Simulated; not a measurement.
# CH7ISi2: results and run times by method

CH7ISi2 has 11 atoms, and is taken here as neutral and with spin multiplicity 1. A run at the r²SCAN-D4/def2-SVP level (111 basis functions) took 2.5 s, on 2 threads of an Arm Neoverse V1.

Neighbour distances: Si–I 2.54 Å, Si–C 1.90 Å, Si–H 1.46 to 1.48 Å, C–H 1.08 to 1.09 Å. No bond of normal length joins CH5ISi and SiH2, which come within 2.99 Å. Single points, run with an electronic-structure code. Hardware for each run: 2 threads of an Arm Neoverse V1.

| Method | Basis | Energy (hartree) | Wall time | Notes |
| --- | --- | --- | --- | --- |
| r²SCAN-D4 | def2-SVP (111 functions) | −918.76461 | 2.5 s | no search from other starts; core potential |
| HF | STO-3G (57 functions) | −7463.32661 | 0.48 s |  |

No cost ratio is given, since the runs differ in settings.

The r²SCAN-D4/def2-SVP run was launched with `dft run input.yaml --threads 2 --pin off --max-ram 4350MiB --events-out events.jsonl --progress --plain --runs-dir runs`.

Each time is the wall time of a single run on a shared host, where other jobs can slow it. The times of the program are those of a development build of December 2026. Unless noted, its times include a search for a lower state from other starts. Results belong to these settings; their convergence is not shown here.
